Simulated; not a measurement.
# Sn3F4 at 2 levels of theory: results, times and hardware

The system is a crystal of composition Sn3F4. A run at the r²SCAN level (7 atoms, 10×10×10 k mesh) took 2.5 min, on 1 thread of an Intel Xeon at 2.5 GHz (Skylake/Cascade Lake).

Cell: 7 atoms, space group I4/mmm, edges of 9.567 Å, angles of 153.3°, 153.3° and 38.2°, 25.27 Å³ per atom. Single points with forces and stress, run with an electronic-structure code. Settings: a 10×10×10 k mesh; no spin polarisation. Each one ran with 1 thread of an Intel Xeon at 2.5 GHz (Skylake/Cascade Lake).

| Method | Basis | Gap (eV) | Pressure (GPa) | Largest force (eV/Å) | Wall time | Notes |
| --- | --- | --- | --- | --- | --- | --- |
| PBE | PAW, 420 eV | none | 0.0 | 0.002 | 7.1 min | also bands on a path, DOS, Bader charges, populations and fields on a grid |
| r²SCAN | PAW, 500 eV | none | −2.2 | 0.278 | 2.5 min |  |

No cost ratio is given, since the runs differ in settings.

The r²SCAN run was launched with `dft run input.yaml --threads 1 --pin off --max-ram 2560MiB --backend cpu --events-out ev --progress --plain --runs-dir out`.

Times are wall-clock times, each measured once on a shared host, where other jobs can slow it. The program was a development build of December 2026, and later builds may differ in speed. Results belong to these settings; their convergence is not shown here.
